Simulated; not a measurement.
# The cost of calculations on CH8AlN2

CH8AlN2 (SMILES [NH3+][AlH-]1[CH2][NH2+]1) has 12 atoms, and is taken here with a charge of +1 and with spin multiplicity 1. A run at the r²SCAN-D4/def2-SVP level (100 basis functions) took 0.90 s, on 2 threads of an Intel Xeon 6975P-C (Granite Rapids).

Neighbour distances include: Al–N 1.96 to 2.00 Å, Al–C 1.95 Å, C–N 1.56 Å, Al–H 1.51 Å. Single points, run with an electronic-structure code. Each one ran with 2 threads of an Intel Xeon 6975P-C (Granite Rapids).

| Method | Basis | Energy (hartree) | HOMO–LUMO gap (eV) | Wall time | Notes |
| --- | --- | --- | --- | --- | --- |
| r²SCAN-D4 | def2-SVP (100 functions) | −394.34881 | 6.23 | 0.90 s | no search from other starts |
| HF | STO-3G (32 functions) | −388.49187 | – | 0.10 s |  |

No ratio is drawn from the two times, since the runs differ in settings.

The r²SCAN-D4/def2-SVP run was launched with `dft run input.yaml --threads 2 --pin off --max-ram 4350MiB --events-out events.jsonl --progress --plain --runs-dir runs`.

Each time is the wall time of a single run on a shared host, where other jobs can slow it. The times of the program are those of a development build of December 2026. Unless noted, its times include a search for a lower state from other starts. Results belong to these settings; their convergence is not shown here.
